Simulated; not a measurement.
# How long does RPA@PBE take for RuO2?

RuO2 has 3 atoms, and is taken here with a charge of +1 and with spin multiplicity 4, which need not be its ground state. A run at the RPA@PBE/def2-TZVP level (102 basis functions) needed 1.8 s, on 4 threads of an Arm Neoverse V1, building on an earlier run. Every run below took under ten seconds.

Neighbour distances: Ru–O 1.66 Å. Single points, run with an electronic-structure code. Settings: def2-TZVP (102 functions); unrestricted; core potential; started from an earlier run. Hardware for each run: 4 threads of an Arm Neoverse V1.

| Method | Energy (hartree) | Correlation energy (hartree) | Wall time | Notes |
| --- | --- | --- | --- | --- |
| PBE-D4 | −244.90428 | – | 2.1 s | no search from other starts |
| B97M-V | −244.94631 | – | 3.7 s | no search from other starts |
| r²SCAN-D4 | −244.98112 | – | 2.5 s | no search from other starts |
| HF | −243.46168 | – | 3.3 s | no search from other starts |
| CAM-B3LYP-D4 | −244.87606 | – | 3.1 s | no search from other starts |
| HSE06-D4 | −244.80575 | – | 1.7 s | no search from other starts |
| PBE0-D4 | −244.81158 | – | 3.2 s |  |
| B2PLYP | −244.78028 | – | 2.6 s | 2 frozen orbitals; no search from other starts |
| MP2 | −244.32919 | −0.86751 | 2.4 s | 2 frozen orbitals; no search from other starts |
| RPA@PBE | −244.75167 | −1.40140 | 1.8 s | 2 frozen orbitals; no search from other starts |

No ratio to PBE-D4 is drawn for the higher levels, because of different settings or a start from an earlier run.

The RPA@PBE run was launched with `dft run in.yaml --threads 4 --pin off --events-out ev --progress --plain --max-ram 3916MiB`.

Times are wall-clock times, each measured once on a host shared with other jobs, which makes it rough. The program was a development build of December 2026, and later builds may differ in speed. Unless noted, its times include a search for a lower state from other starts. The results hold for the settings shown, and need not be converged.
